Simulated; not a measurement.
CH2FGaSe: results and run times by method

CH2FGaSe (SMILES [F][Ga]1[CH2][Se]1) has 6 atoms, and is taken here as neutral and with spin multiplicity 3, which need not be its ground state. A run at the PBE0/def2-TZVPD level (206 basis functions) finished in 2.9 min, on 2 threads of an Arm Neoverse V1. Every run below took under five minutes.

Neighbour distances include: Ga–Se 2.27 Å, C–Se 2.11 Å, Ga–F 1.73 Å, Ga–C 1.92 Å. Single point, run with an electronic-structure code. Settings: def2-TZVPD (206 functions); unrestricted. PBE0 took 2.9 min on 2 threads of an Arm Neoverse V1. Result: energy −4464.84743 hartree.

Another geometry was used too. Neighbour distances include: Ga–Se 2.32 Å, C–Se 2.20 Å, Ga–F 1.76 Å, Ga–C 2.00 Å. Single point, computed with an electronic-structure code. Settings: def2-SVP (102 functions); unrestricted; no search from other starts. r²SCAN-D4 took 9.3 s on 2 threads of an Arm Neoverse V1. Result: energy −4464.74185 hartree.

The PBE0/def2-TZVPD run was launched with:
    dft run input.yaml --threads 2 --pin off --max-ram 4350MiB --events-out events.jsonl --progress --plain --runs-dir runs

Times are wall-clock times, each measured once on a host shared with other jobs, which makes it rough. The program was a development build of December 2026, and later builds may differ in speed. Unless noted, its times include a search for a lower state from other starts. The results hold for the settings shown, and need not be converged.
